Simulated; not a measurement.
# How long does HSE06 take for Zr6?

Zr6 has 6 atoms, and is taken here as neutral and with spin multiplicity 1. A run at the HSE06/def2-TZVP level (240 basis functions) finished in 2.1 min, on 4 threads of an AMD EPYC 9R45 (Zen 5). Every run below took under five minutes.

Neighbour distances: Zr–Zr 2.78 to 2.96 Å. Single points, computed with an electronic-structure code. Settings: core potential. Each run used 4 threads of an AMD EPYC 9R45 (Zen 5).
- PBE-D4 (def2-TZVPD, 240 functions; no search from other starts; started from an earlier run): 3.4 s; energy −282.24312 hartree
- r²SCAN-D4 (def2-TZVPD, 240 functions; no search from other starts; started from an earlier run): 15 s; energy −282.20314 hartree, HOMO–LUMO gap 0.13 eV
- HSE06 (def2-TZVP, 240 functions; also forces): 2.1 min; energy −281.97869 hartree, dipole 0.04 D
- PBE0-D4 (def2-TZVPD, 240 functions; no search from other starts): 14 s; energy −281.98625 hartree, HOMO–LUMO gap 1.25 eV

No ratio to PBE-D4/def2-TZVPD is drawn for r²SCAN-D4/def2-TZVPD, HSE06/def2-TZVP or PBE0-D4/def2-TZVPD, because of different settings or a start from an earlier run.

The HSE06/def2-TZVP run was launched with `dft run in.yaml --threads 4 --pin off --events-out ev --progress --plain --max-ram 4787MiB`.

Each time is the wall time of a single run on a shared host, where other jobs can slow it. The program was a development build of December 2026, and later builds may differ in speed. Unless noted, its times include a search for a lower state from other starts. Results belong to these settings; their convergence is not shown here.
